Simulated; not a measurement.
# The cost of calculations on CHClF4OSn

CHClF4OSn (SMILES [F][SnH]([Cl])[O]C(F)(F)F) has 9 atoms, and is taken here as neutral and with spin multiplicity 1. A run at the CCSD(T)/def2-TZVPP level (292 basis functions) finished in 10 s, on one NVIDIA H100 GPU and 2 threads of an AMD EPYC 7R13 (Zen 3). Every run below took under a minute.

Neighbour distances include: Sn–Cl 2.28 Å, Sn–F 1.89 Å, Sn–O 1.97 Å, C–F 1.33 to 1.35 Å. Single points, computed with an electronic-structure code. Settings: core potential. Hardware for each run: one NVIDIA H100 GPU and 2 threads of an AMD EPYC 7R13 (Zen 3).

| Method | Basis | Energy (hartree) | Correlation energy (hartree) | HOMO–LUMO gap (eV) | Dipole (D) | Wall time | Notes |
| --- | --- | --- | --- | --- | --- | --- | --- |
| PBE-D4 | def2-TZVPP (292 functions) | −1187.48347 | – | 5.22 | 3.38 | 2.7 s | also forces |
| r²SCAN-D4 | def2-TZVPP (292 functions) | −1188.00239 | – | 5.89 | 3.50 | 3.1 s | also forces |
| PBE0-D4 | def2-TZVPP (292 functions) | −1187.52291 | – | 7.73 | – | 2.6 s |  |
| ωB97M-V | def2-TZVPP (292 functions) | −1187.97610 | – | 12.10 | 3.60 | 8.5 s | also forces |
| ωB97X-V | def2-TZVPP (292 functions) | −1187.90908 | – | 12.40 | – | 7.0 s |  |
| B2PLYP | def2-TZVPP (292 functions) | −1187.53603 | – | – | – | 4.7 s | 15 frozen orbitals |
| MP2 | def2-QZVPP (524 functions) | −1186.55807 | −2.23935 | – | – | 4.7 s | 15 frozen orbitals |
| CCSD(T) | def2-TZVPP (292 functions) | −1186.23207 | −1.95261 | – | – | 10 s | 15 frozen orbitals |

No ratio to PBE-D4/def2-TZVPP is drawn for the higher levels, because of different settings or a GPU on a shared host.

The CCSD(T)/def2-TZVPP run was launched with `dft run in.yaml --threads 2 --pin off --events-out ev --progress --plain --max-ram 22528MiB --backend cuda --devices 0, --max-vram 18GiB`.

Times are wall-clock times, each measured once on a shared host, where other jobs can slow it. Other jobs may have used the GPU too. The times of the program are those of a development build of December 2026. Unless noted, its times include a search for a lower state from other starts. The results hold for the settings shown, and need not be converged.
